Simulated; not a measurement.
# C4H5F at 11 levels of theory: results, times and hardware

C4H5F (SMILES CC1=CC1F) has 10 atoms, and is taken here as neutral and with spin multiplicity 1. A run at the CCSD(T)/def2-TZVPP level (225 basis functions) needed 2.3 min, on 2 threads of an Arm Neoverse V2. Every run below took under five minutes.

Neighbour distances: C–F 1.39 Å, C–C 1.30 to 1.47 Å, C–H 1.08 to 1.09 Å. Single points, computed with an electronic-structure code. Hardware for each run: 2 threads of an Arm Neoverse V2.

| Method | Basis | Energy (hartree) | Correlation energy (hartree) | HOMO–LUMO gap (eV) | Dipole (D) | Wall time | Notes |
| --- | --- | --- | --- | --- | --- | --- | --- |
| BLYP-D4 | def2-TZVPP (225 functions) | −255.22759 | – | 5.64 | – | 2.0 s |  |
| revPBE-D4 | def2-TZVPP (225 functions) | −255.24077 | – | 5.63 | – | 2.0 s |  |
| B97M-V | def2-TZVPP (225 functions) | −255.26530 | – | 6.38 | – | 11 s |  |
| r²SCAN-D4 | def2-TZVPP (225 functions) | −255.15889 | – | 6.16 | 2.55 | 5.5 s | also forces |
| HSE06-D4 | def2-TZVPP (225 functions) | −255.00147 | – | 7.28 | – | 3.0 s |  |
| PBE0-D4 | def2-TZVPP (225 functions) | −255.01521 | – | 8.07 | – | 2.9 s |  |
| ωB97X-V | def2-TZVPP (225 functions) | −255.21652 | – | 12.70 | – | 8.5 s |  |
| B2PLYP | def2-TZVPP (225 functions) | −255.09661 | – | – | – | 6.0 s | 5 frozen orbitals |
| MP2 | def2-QZVPP (435 functions) | −254.80680 | −0.96048 | – | – | 24 s | 5 frozen orbitals |
| RPA@PBE | def2-TZVPP (225 functions) | −255.20576 | −1.41974 | – | – | 5.5 s | 5 frozen orbitals |
| CCSD(T) | def2-TZVPP (225 functions) | −254.79484 | −0.95970 | – | – | 2.3 min | 5 frozen orbitals |

At the same numerical settings on the same kind of machine, B2PLYP/def2-TZVPP took about 3.0 times as long as BLYP-D4/def2-TZVPP, RPA@PBE/def2-TZVPP about 2.8 times and CCSD(T)/def2-TZVPP about 69 times. No ratio to BLYP-D4/def2-TZVPP is drawn for r²SCAN-D4/def2-TZVPP or MP2/def2-QZVPP, since the runs differ in settings.

The CCSD(T)/def2-TZVPP run was launched with `dft run in.yaml --threads 2 --pin off --events-out ev --progress --plain --max-ram 4352MiB`.

Each time is the wall time of a single run on a host shared with other jobs, which makes it rough. The program was a development build of December 2026, and later builds may differ in speed. Unless noted, its times include a search for a lower state from other starts. Results belong to these settings; their convergence is not shown here.
